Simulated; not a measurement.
C2H5ClGeS at 2 levels of theory: results, times and hardware

C2H5ClGeS (SMILES [CH3][GeH]([Cl])[CH]=S) has 10 atoms, and is taken here as neutral and with spin multiplicity 1. A geometry optimisation at the B3LYP-D4/def2-SVP level (121 basis functions) finished in 42 s, on 2 threads of an Intel Xeon Platinum 8488C (Sapphire Rapids).

Neighbour distances at the start include: Ge–Cl 2.14 Å, Ge–C 1.92 to 1.95 Å, C–S 1.47 Å, Ge–H 1.60 Å. Geometry optimisations, run with an electronic-structure code.

Method    Basis                       Energy (hartree)  Dipole (D)  Wall time  Hardware
LDA       def2-mTZVP (133 functions)  −3007.90320       1.34        76 s       2 threads, Arm Neoverse N1
B3LYP-D4  def2-SVP (121 functions)    −3014.13881       1.14        42 s       2 threads, Intel Xeon Platinum 8488C (Sapphire Rapids)

No ratio is drawn from the two times, since the runs differ in hardware and settings.

The B3LYP-D4/def2-SVP run was launched with:
    dft run input.yaml --threads 2 --pin off --max-ram 3072MiB --backend cpu --events-out ev --progress --plain --runs-dir out

Times are wall-clock times, each measured once on a shared host, where other jobs can slow it. The program was a development build of December 2026, and later builds may differ in speed. Unless noted, its times include a search for a lower state from other starts. Results belong to these settings; their convergence is not shown here.
